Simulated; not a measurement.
# Timings for C3H6ClNSn: PBE, CCSD(T) and more

C3H6ClNSn has 12 atoms, and is taken here with a charge of +1 and with spin multiplicity 2. A run at the CCSD(T)/def2-TZVPP level (300 basis functions) finished in 38 s, on one NVIDIA H100 GPU and 2 threads of an AMD EPYC 7R13 (Zen 3).

Neighbour distances: Sn–Cl 2.33 Å, Sn–C 2.12 Å, C–N 1.15 Å, C–H 1.09 Å. Single points, computed with an electronic-structure code. Settings: unrestricted; core potential. Each run used one NVIDIA H100 GPU and 2 threads of an AMD EPYC 7R13 (Zen 3).

| Method | Basis | Energy (hartree) | Correlation energy (hartree) | Wall time | Notes |
| --- | --- | --- | --- | --- | --- |
| PBE-D4 | def2-TZVPP (300 functions) | −846.52704 | – | 10 s |  |
| r²SCAN-D4 | def2-TZVPP (300 functions) | −846.88031 | – | 16 s |  |
| B3LYP-D4 | def2-TZVPP (300 functions) | −847.03294 | – | 8.5 s |  |
| PBE0-D4 | def2-TZVPP (300 functions) | −846.57192 | – | 6.0 s |  |
| ωB97M-V | def2-TZVPP (300 functions) | −846.76624 | – | 12 s |  |
| B2PLYP | def2-TZVPP (300 functions) | −846.43515 | – | 13 s | 13 frozen orbitals |
| MP2 | def2-QZVPP (560 functions) | −845.61879 | −1.44031 | 25 s | 13 frozen orbitals |
| CCSD(T) | def2-TZVPP (300 functions) | −845.42347 | −1.26759 | 38 s | 13 frozen orbitals |

No ratio to PBE-D4/def2-TZVPP is drawn for the higher levels, because of different settings or searches for a lower state.

The CCSD(T)/def2-TZVPP run was launched with `dft run in.yaml --threads 2 --pin off --events-out ev --progress --plain --max-ram 32768MiB --backend cuda --devices 0, --max-vram 18GiB`.

Each time is the wall time of a single run on a shared host, where other jobs can slow it. Other jobs may have used the GPU too. The program was a development build of December 2026, and later builds may differ in speed. Unless noted, its times include a search for a lower state from other starts. The results hold for the settings shown, and need not be converged.
